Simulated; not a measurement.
# The cost of calculations on InSnH4O2Cl

InSnH4O2Cl has 9 atoms, and is taken here as neutral and with spin multiplicity 1. A run at the r²SCAN-D4/def2-SVP level (118 basis functions) finished in 1.6 s, on 2 threads of an Intel Xeon 6975P-C (Granite Rapids). Every run below took under ten seconds.

Neighbour distances: Sn–Cl 2.39 Å, Sn–O 2.11 Å, In–H 2.08 Å, O–H 0.95 to 0.97 Å. No bond of normal length joins SnHOCl, InH and H2O, which come within 2.13 Å. Single points, run with an electronic-structure code. Hardware for each run: 2 threads of an Intel Xeon 6975P-C (Granite Rapids).

| Method | Basis | Energy (hartree) | HOMO–LUMO gap (eV) | Wall time | Notes |
| --- | --- | --- | --- | --- | --- |
| r²SCAN-D4 | def2-SVP (118 functions) | −1017.33197 | 1.46 | 1.6 s | no search from other starts; core potential |
| HF | STO-3G (77 functions) | −12250.68823 | – | 1.1 s |  |

No ratio is drawn from the two times, since the runs differ in settings.

The r²SCAN-D4/def2-SVP run was launched with `dft run input.yaml --threads 2 --pin off --max-ram 4350MiB --events-out events.jsonl --progress --plain --runs-dir runs`.

Each time is the wall time of a single run on a host shared with other jobs, which makes it rough. The times of the program are those of a development build of December 2026. Unless noted, its times include a search for a lower state from other starts. Results belong to these settings; their convergence is not shown here.
